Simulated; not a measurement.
Timings for PrCd: LDA, r²SCAN and more

The system is a crystal of composition PrCd. A run at the r²SCAN level (2 atoms, 11×11×11 k mesh) finished in 8.1 min, on 1 thread of an Arm Neoverse V1. Every run below took under ten minutes.

Cell: 2 atoms, space group P4/mmm, edges of 3.770, 3.770 and 3.900 Å, angles of 90°, 27.72 Å³ per atom. Single points with forces, stress and bands on a path, computed with an electronic-structure code. Settings: all-electron LAPW; an 11×11×11 k mesh; spin-polarised. Each one ran with 1 thread of an Arm Neoverse V1.

Method  Gap (eV)  Pressure (GPa)  Net moment (μB)  Wall time
LDA     none      −3.2            2.65             3.7 min
PBEsol  none      −0.6            2.69             9.7 min
r²SCAN  none      3.2             2.69             8.1 min

No ratio to LDA is drawn for r²SCAN, because of possibly different states.

The r²SCAN run was launched with:
    dft run input.yaml --threads 1 --pin off --max-ram 3072MiB --backend cpu --events-out ev --progress --plain --runs-dir out

Each time is the wall time of a single run on a host shared with other jobs, which makes it rough. The program was a development build of December 2026, and later builds may differ in speed. With spin, its times can include a search for a lower state. Some runs may not have reached the lowest state. The results hold for the settings shown, and need not be converged.
